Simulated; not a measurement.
# The cost of calculations on MoPtO4

The system is a crystal of composition MoPtO4. A run at the r²SCAN level (12 atoms, 6×6×4 k mesh) finished in 61 s, on 1 thread of an Arm Neoverse V2. Every run below took under five minutes.

Cell: 12 atoms, space group Cmcm, edges of 5.239, 5.239 and 7.385 Å, angles of 90°, 90° and 114.4°, 15.38 Å³ per atom. Single points with forces and stress, computed with an electronic-structure code. Settings: no spin polarisation. Each one ran with 1 thread of an Arm Neoverse V2.
- PBE (plane waves to 420 eV with PAW; 4×4×4 mesh): 17 s; no gap, pressure 0.0 GPa, largest force 0.020 eV/Å
- r²SCAN (plane waves to 500 eV with PAW; 6×6×4 mesh): 61 s; no gap, pressure −4.2 GPa, largest force 0.365 eV/Å

No ratio is drawn from the two times, since the runs differ in settings.

The r²SCAN run was launched with `dft run input.yaml --threads 1 --pin off --max-ram 2560MiB --backend cpu --events-out ev --progress --plain --runs-dir out`.

Each time is the wall time of a single run on a shared host, where other jobs can slow it. The program was a development build of December 2026, and later builds may differ in speed. The results hold for the settings shown, and need not be converged.
